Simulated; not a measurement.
# Ge2H2O2: results and run times by method

Ge2H2O2 (SMILES [H][O+]=[Ge-][O+]=[Ge-][H]) has 6 atoms, and is taken here as neutral and with spin multiplicity 1. A run at the CCSD(T)/def2-SVP level (102 basis functions) took 13 s, on 1 thread of an Intel Xeon 6975P-C (Granite Rapids). Every run below took under a minute.

Neighbour distances: Ge–O 1.78 to 1.79 Å, Ge–H 1.61 Å, O–H 0.97 Å. Single points, run with an electronic-structure code. Each run used 1 thread of an Intel Xeon 6975P-C (Granite Rapids).
- PBE0 (def2-TZVPD, 206 functions; also forces): 8.4 s; energy −4305.08958 hartree, HOMO–LUMO gap 4.25 eV, dipole 1.23 D
- MP2 (def2-TZVPP, 186 functions; 20 frozen orbitals): 6.3 s; energy −4302.68168 hartree, correlation energy −0.93727 hartree
- CCSD(T) (def2-SVP, 102 functions; 20 frozen orbitals): 13 s; energy −4301.83965 hartree, correlation energy −0.82254 hartree

No ratio to PBE0/def2-TZVPD is drawn for MP2/def2-TZVPP or CCSD(T)/def2-SVP, since the runs differ in settings.

Another geometry was used too. Neighbour distances: Ge–O 1.75 to 1.79 Å, Ge–H 1.70 Å, O–H 0.95 Å. Single point, run with an electronic-structure code. Settings: def2-SVP (102 functions); no search from other starts. r²SCAN-D4 took 2.4 s on 1 thread of an Intel Xeon 6975P-C (Granite Rapids). Result: energy −4304.96827 hartree, HOMO–LUMO gap 2.72 eV.

The CCSD(T)/def2-SVP run was launched with `dft run input.yaml --threads 1 --pin off --max-ram 2610MiB --events-out events.jsonl --progress --plain --runs-dir runs`.

Times are wall-clock times, each measured once on a host shared with other jobs, which makes it rough. The times of the program are those of a development build of December 2026. Unless noted, its times include a search for a lower state from other starts. The results hold for the settings shown, and need not be converged.
